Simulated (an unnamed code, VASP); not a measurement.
# What PBE and r²SCAN cost for BaCu

The system is a crystal of composition BaCu. A run at the r²SCAN level (2 atoms, 8×8×8 k mesh) took 3.0 min in VASP, with 1 MPI rank on an Intel Xeon Platinum 8488C (Sapphire Rapids).

Cell: 2 atoms, space group Fm-3m, edges of 4.225 Å, angles of 60°, 26.67 Å³ per atom. Single points with bands on a path, run with VASP 6.6.1. Settings: plane waves to 520 eV with PAW (Ba_sv, Cu); an 8×8×8 k mesh; no spin polarisation. Each one ran with 1 MPI rank on an Intel Xeon Platinum 8488C (Sapphire Rapids).
- LDA: 75 s; no gap, pressure 7.2 GPa
- PBE: 81 s; no gap, pressure 11.9 GPa
- r²SCAN: 3.0 min; no gap, pressure 11.7 GPa

No ratio to PBE is drawn for r²SCAN, since the runs differ in settings.

The starting cell is the same as above. Relaxation of cell and atoms, computed with the unnamed code. Further output: fields on a grid. Settings: plane waves to 500 eV with PAW; an 8×8×8 k mesh; no spin polarisation; r²SCAN. Result: relaxed volume 35.65 Å³/atom, no gap.

The r²SCAN (VASP) run was launched with `mpirun -np 1 vasp_std > vasp.out`.

Each time is the wall time of a single run on a host shared with other jobs, which makes it rough. The unnamed code was a development build of December 2026. Results belong to these settings; their convergence is not shown here.
